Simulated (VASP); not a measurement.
# How long does r²SCAN take for MoIr4?

The system is a crystal of composition MoIr4. A run at the r²SCAN level (5 atoms, 10×10×10 k mesh) took 12 min in VASP, with 1 MPI rank on an AMD EPYC (Zen 5).

Cell: 5 atoms, space group Pm-3m, edges of 4.711 Å, angles of 90°, 20.91 Å³ per atom. Single points with populations, computed with VASP 6.6.1. Settings: spin-polarised.

| Method | Basis | k mesh | Gap (eV) | Pressure (GPa) | Net moment (μB) | Wall time | Hardware | Notes |
| --- | --- | --- | --- | --- | --- | --- | --- | --- |
| PBE | PAW (Ir, Mo_sv), 520 eV | 8×8×8 | none | −0.2 | 3.30 | 3.0 min | 1 MPI rank, Intel Xeon Platinum 8559C (Emerald Rapids) |  |
| r²SCAN | PAW (Ir, Mo_sv), 550 eV | 10×10×10 | none | −1.7 | 3.50 | 12 min | 1 MPI rank, AMD EPYC (Zen 5) | also fields on a grid |

No ratio is drawn from the two times, since the runs differ in hardware and settings. The time of r²SCAN includes a first step with PBE, which took 3.4 min.

Each step of the r²SCAN run was launched with `mpirun -np 1 vasp_std > vasp.out`.

Times are wall-clock times, each measured once on a shared host, where other jobs can slow it. The results hold for the settings shown, and need not be converged.
